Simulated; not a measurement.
What PBEsol and r²SCAN cost for MgAl2S4

The system is a crystal of composition MgAl2S4. A relaxation of cell and atoms at the r²SCAN+rVV10 level (7 atoms, 6×6×6 k mesh) needed 36 s, on 4 threads of an Arm Neoverse V2. Every run below took under a minute.

Starting cell: 7 atoms, space group I422, edges of 5.661 Å, angles of 105.5°, 105.5° and 117.8°, 19.63 Å³ per atom. Relaxation of cell and atoms, computed with an electronic-structure code. Settings: plane waves to 500 eV with PAW; a 6×6×6 k mesh; no spin polarisation. r²SCAN+rVV10 took 36 s on 4 threads of an Arm Neoverse V2. Result: relaxed volume 20.04 Å³/atom, gap 2.01 eV.

Starting cell: 7 atoms, space group P1, edges of 5.661, 5.648 and 5.731 Å, angles of 105.8°, 106.2° and 116.9°, 19.84 Å³ per atom. Relaxation of cell and atoms, run with an electronic-structure code. Settings: plane waves to 420 eV with PAW; a 4×4×4 k mesh; no spin polarisation. PBEsol took 37 s on 4 threads of an Arm Neoverse V2. Result: relaxed volume 21.60 Å³/atom, gap 2.68 eV.

The r²SCAN+rVV10 run was launched with:
    dft run input.yaml --threads 4 --pin off --max-ram 4608MiB --backend cpu --events-out ev --progress --plain --runs-dir out

Each time is the wall time of a single run on a host shared with other jobs, which makes it rough. The times of the program are those of a development build of December 2026. Gaps are read on the k mesh, which can miss the band edges. Results belong to these settings; their convergence is not shown here.
